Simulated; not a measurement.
# The cost of calculations on C7H6S

C7H6S (SMILES CC#CC1=CC(=S)C1) has 14 atoms, and is taken here as neutral and with spin multiplicity 1. A run at the r²SCAN-D4/def2-SVP level (146 basis functions) took 1.8 s, on 4 threads of an Arm Neoverse V1. Every run below took under ten seconds.

Neighbour distances: C–S 1.62 Å, C–C 1.21 to 1.53 Å, C–H 1.07 to 1.09 Å. Single points, computed with an electronic-structure code. Each run used 4 threads of an Arm Neoverse V1.

| Method | Basis | Energy (hartree) | Wall time | Notes |
| --- | --- | --- | --- | --- |
| r²SCAN-D4 | def2-SVP (146 functions) | −667.91621 | 1.8 s | no search from other starts |
| HF | STO-3G (50 functions) | −658.32971 | 0.20 s |  |

No ratio is drawn from the two times, since the runs differ in settings.

The r²SCAN-D4/def2-SVP run was launched with `dft run input.yaml --threads 4 --pin off --max-ram 7830MiB --events-out events.jsonl --progress --plain --runs-dir runs`.

Times are wall-clock times, each measured once on a shared host, where other jobs can slow it. The program was a development build of December 2026, and later builds may differ in speed. Unless noted, its times include a search for a lower state from other starts. Results belong to these settings; their convergence is not shown here.
